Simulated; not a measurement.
# Al6As6H18 at 3 levels of theory: results, times and hardware

Al6As6H18 has 30 atoms, and is taken here with a charge of +1 and with spin multiplicity 2. A run at the PBE0-D4/def2-TZVP level (618 basis functions) needed 23 s, on one NVIDIA H100 GPU and 2 threads of an AMD EPYC 7R13 (Zen 3). Every run below took under a minute.

Neighbour distances: Al–As 2.46 to 2.53 Å, As–H 1.52 to 1.53 Å, Al–H 1.60 to 1.62 Å. Single points, computed with an electronic-structure code. Settings: def2-TZVP (618 functions); unrestricted; no search from other starts; density fitting. Each one ran with one NVIDIA H100 GPU and 2 threads of an AMD EPYC 7R13 (Zen 3).

| Method | Energy (hartree) | Wall time | Notes |
| --- | --- | --- | --- |
| BLYP-D4 | −14881.00989 | 15 s | started from an earlier run |
| PBE-D4 | −14877.85970 | 9.0 s | started from an earlier run |
| PBE0-D4 | −14878.39981 | 23 s |  |

No ratio to PBE-D4 is drawn for PBE0-D4, since the runs differ in settings.

The PBE0-D4 run was launched with `dft run in.yaml --threads 2 --pin off --events-out ev --progress --plain --max-ram 32768MiB --backend cuda --devices 0, --max-vram 18GiB`.

Times are wall-clock times, each measured once on a host shared with other jobs, which makes it rough. Other jobs may have used the GPU too. The times of the program are those of a development build of December 2026. Results belong to these settings; their convergence is not shown here.
